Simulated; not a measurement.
# AlSiH3O2: results and run times by method

AlSiH3O2 has 7 atoms, and is taken here with a charge of +1 and with spin multiplicity 2. A run at the r²SCAN-D4/def2-SVP level (79 basis functions) finished in 3.3 s, on 2 threads of an Arm Neoverse V1. Every run below took under ten seconds.

Neighbour distances: Si–O 1.53 Å, Al–O 1.63 to 1.81 Å, Al–H 1.57 Å, O–H 0.95 Å. Single points, run with an electronic-structure code. Settings: unrestricted. Hardware for each run: 2 threads of an Arm Neoverse V1.
- r²SCAN-D4 (def2-SVP, 79 functions; no search from other starts): 3.3 s; energy −683.51318 hartree
- HF (STO-3G, 31 functions): 0.68 s; energy −673.90180 hartree

No ratio is drawn from the two times, since the runs differ in settings.

The r²SCAN-D4/def2-SVP run was launched with `dft run input.yaml --threads 2 --pin off --max-ram 4350MiB --events-out events.jsonl --progress --plain --runs-dir runs`.

Each time is the wall time of a single run on a shared host, where other jobs can slow it. The times of the program are those of a development build of December 2026. Unless noted, its times include a search for a lower state from other starts. The results hold for the settings shown, and need not be converged.
